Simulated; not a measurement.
# GeSi2H4Se: results and run times by method

GeSi2H4Se (SMILES [SiH3][Se]1=[Ge]=[SiH]1) has 8 atoms, and is taken here as neutral and with spin multiplicity 1. A run at the r²SCAN-D4/def2-SVP level (120 basis functions) finished in 2.5 s, on 2 threads of an Arm Neoverse V2. Every run below took under ten seconds.

Neighbour distances: Ge–Se 2.61 Å, Si–Se 2.27 to 2.54 Å, Ge–Si 2.22 Å, Si–H 1.46 to 1.47 Å. Single points, computed with an electronic-structure code. Each run used 2 threads of an Arm Neoverse V2.

| Method | Basis | Energy (hartree) | Wall time | Notes |
| --- | --- | --- | --- | --- |
| r²SCAN-D4 | def2-SVP (120 functions) | −5059.13677 | 2.5 s | no search from other starts |
| HF | STO-3G (58 functions) | −4998.77320 | 0.36 s |  |

No cost ratio is given, since the runs differ in settings.

The r²SCAN-D4/def2-SVP run was launched with `dft run input.yaml --threads 2 --pin off --max-ram 4350MiB --events-out events.jsonl --progress --plain --runs-dir runs`.

Times are wall-clock times, each measured once on a shared host, where other jobs can slow it. The program was a development build of December 2026, and later builds may differ in speed. Unless noted, its times include a search for a lower state from other starts. The results hold for the settings shown, and need not be converged.
